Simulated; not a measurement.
C6H9Br3FeN3 at 3 levels of theory: results, times and hardware

C6H9Br3FeN3 has 22 atoms, and is taken here with a charge of +1 and with spin multiplicity 3, which need not be its ground state. A run at the PBE0-D4/def2-TZVP level (522 basis functions) needed 12 s, on one NVIDIA H100 GPU and 2 threads of an AMD EPYC 7R13 (Zen 3).

Neighbour distances include: Fe–Br 2.38 to 2.43 Å, Fe–N 1.86 to 1.94 Å, C–N 1.17 Å, C–C 1.45 Å. Single points, computed with an electronic-structure code. Settings: def2-TZVP (522 functions); unrestricted; no search from other starts; density fitting. Hardware for each run: one NVIDIA H100 GPU and 2 threads of an AMD EPYC 7R13 (Zen 3).

Method     Energy (hartree)  Wall time  Notes
PBE-D4     −9382.68607       5.5 s      started from an earlier run
r²SCAN-D4  −9384.24757       12 s       started from an earlier run
PBE0-D4    −9382.90933       12 s

No ratio to PBE-D4 is drawn for r²SCAN-D4 or PBE0-D4, because of different settings or a start from an earlier run. ⟨S²⟩ of the unrestricted determinant reaches 2.20, against 2.00 for a pure spin state.

The PBE0-D4 run was launched with:
    dft run in.yaml --threads 2 --pin off --events-out ev --progress --plain --max-ram 22528MiB --backend cuda --devices 0, --max-vram 18GiB

Each time is the wall time of a single run on a shared host, where other jobs can slow it. Other jobs may have used the GPU too. The program was a development build of December 2026, and later builds may differ in speed. Results belong to these settings; their convergence is not shown here.
